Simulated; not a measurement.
# CH6BrSi at 11 levels of theory: results, times and hardware

CH6BrSi (SMILES C[SiH3].[Br-]) has 9 atoms, and is taken here with a charge of −1 and with spin multiplicity 1. A run at the CCSD(T)/def2-TZVPPD level (244 basis functions) took 98 s, on 4 threads of an Arm Neoverse V2. Every run below took under five minutes.

Neighbour distances: Si–C 1.87 Å, Si–H 1.48 to 1.51 Å, C–H 1.09 Å. No bond of normal length joins Br and CH6Si, which come within 2.80 Å. Single points, computed with an electronic-structure code. Hardware for each run: 4 threads of an Arm Neoverse V2.

| Method | Basis | Energy (hartree) | Correlation energy (hartree) | Wall time | Notes |
| --- | --- | --- | --- | --- | --- |
| PBE-D4 | def2-TZVPPD (244 functions) | −2904.87502 | – | 1.6 s |  |
| revPBE-D4 | def2-TZVPPD (244 functions) | −2905.19742 | – | 1.6 s |  |
| B97M-V | def2-TZVPPD (244 functions) | −2904.94314 | – | 7.5 s |  |
| r²SCAN-D4 | def2-TZVPPD (244 functions) | −2905.40815 | – | 3.1 s |  |
| HF | STO-3G (38 functions) | −2871.04390 | – | 0.10 s |  |
| B3LYP-D4 | def2-TZVPPD (244 functions) | −2905.55111 | – | 2.3 s |  |
| HSE06-D4 | def2-TZVPPD (244 functions) | −2905.00010 | – | 2.2 s |  |
| ωB97M-V | def2-TZVPPD (244 functions) | −2905.27359 | – | 7.5 s |  |
| B2PLYP | def2-TZVPPD (244 functions) | −2904.92988 | – | 4.1 s | 15 frozen orbitals |
| MP2 | def2-QZVPPD (435 functions) | −2903.82339 | −0.95175 | 14 s | 15 frozen orbitals |
| CCSD(T) | def2-TZVPPD (244 functions) | −2903.48976 | −0.67779 | 98 s | 15 frozen orbitals |

With matching settings and hardware, ωB97M-V/def2-TZVPPD took about 4.8 times as long as PBE-D4/def2-TZVPPD, B2PLYP/def2-TZVPPD about 2.7 times and CCSD(T)/def2-TZVPPD about 63 times. No ratio to PBE-D4/def2-TZVPPD is drawn for MP2/def2-QZVPPD, since the runs differ in settings.

The CCSD(T)/def2-TZVPPD run was launched with `dft run in.yaml --threads 4 --pin off --events-out ev --progress --plain --max-ram 9574MiB`.

Times are wall-clock times, each measured once on a host shared with other jobs, which makes it rough. The times of the program are those of a development build of December 2026. Unless noted, its times include a search for a lower state from other starts. The results hold for the settings shown, and need not be converged.
